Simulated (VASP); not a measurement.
# Timings for Rb2NaTlF6: PBE and r²SCAN

The system is a crystal of composition Rb2NaTlF6. A run at the r²SCAN level (10 atoms, 5×5×5 k mesh) took 9.5 min in VASP, with 1 MPI rank on an AMD EPYC 7R13 (Zen 3).

Cell: 10 atoms, space group Fm-3m, edges of 6.360 Å, angles of 60°, 18.19 Å³ per atom. Single point with forces and stress, run with VASP 6.6.1. Settings: plane waves to 600 eV with PAW (F, Na_pv, Rb_sv, Tl_d); a 4×4×4 k mesh; no spin polarisation. PBE took 2.8 min with 1 MPI rank on an AMD EPYC 7R13 (Zen 3). Result: gap 3.58 eV, pressure −0.1 GPa, largest force 0.010 eV/Å.

A busy host probably lengthened the run of PBE.

Another cell: 10 atoms, space group Fm-3m, edges of 6.136 Å, angles of 60°, 16.34 Å³ per atom. Single point with forces and stress, run with VASP 6.6.1. Settings: plane waves to 660 eV with PAW (F, Na_pv, Rb_sv, Tl_d); a 5×5×5 k mesh; no spin polarisation. r²SCAN took 9.5 min with 1 MPI rank on an AMD EPYC 7R13 (Zen 3). Result: gap 5.03 eV, pressure 9.4 GPa, largest force 2.815 eV/Å.

The forces show that the atoms are well away from equilibrium. The time of r²SCAN includes a first step with PBE, which took 2.2 min. A busy host probably lengthened the run of r²SCAN.

Each step of the r²SCAN run was launched with `mpirun -np 1 vasp_std > vasp.out`.

Times are wall-clock times, each measured once on a shared host, where other jobs can slow it. Gaps are read on the k mesh, which can miss the band edges. Results belong to these settings; their convergence is not shown here.
